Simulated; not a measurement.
# AsS4 at 6 levels of theory: results, times and hardware

AsS4 has 5 atoms, and is taken here as neutral and with spin multiplicity 2. A run at the CCSD(T)/def2-SVP level (104 basis functions) took 9.0 s, on 4 threads of an Intel Xeon 6975P-C (Granite Rapids), building on an earlier run. Every run below took under a minute.

Neighbour distances: As–S 2.04 to 2.59 Å, S–S 2.06 Å. Single points, run with an electronic-structure code. Settings: unrestricted; no search from other starts; started from an earlier run. Each one ran with 4 threads of an Intel Xeon 6975P-C (Granite Rapids).
- PBE-D4 (def2-TZVP, 196 functions; also forces): 2.3 s; energy −3827.75240 hartree, dipole 1.58 D
- B97M-V (def2-TZVP, 196 functions): 6.5 s; energy −3827.90406 hartree
- r²SCAN-D4 (def2-TZVP, 196 functions): 4.6 s; energy −3828.62370 hartree
- PBE0-D4 (def2-TZVP, 196 functions): 7.0 s; energy −3827.91234 hartree
- ωB97X-V (def2-TZVP, 196 functions): 14 s; energy −3828.24873 hartree
- CCSD(T) (def2-SVP, 104 functions; 29 frozen orbitals): 9.0 s; energy −3824.32676 hartree, correlation energy −0.81419 hartree

No ratio to PBE-D4/def2-TZVP is drawn for the higher levels, since the runs differ in settings.

The CCSD(T)/def2-SVP run was launched with `dft run in.yaml --threads 4 --pin off --events-out ev --progress --plain --max-ram 4787MiB`.

Each time is the wall time of a single run on a shared host, where other jobs can slow it. The times of the program are those of a development build of December 2026. The results hold for the settings shown, and need not be converged.
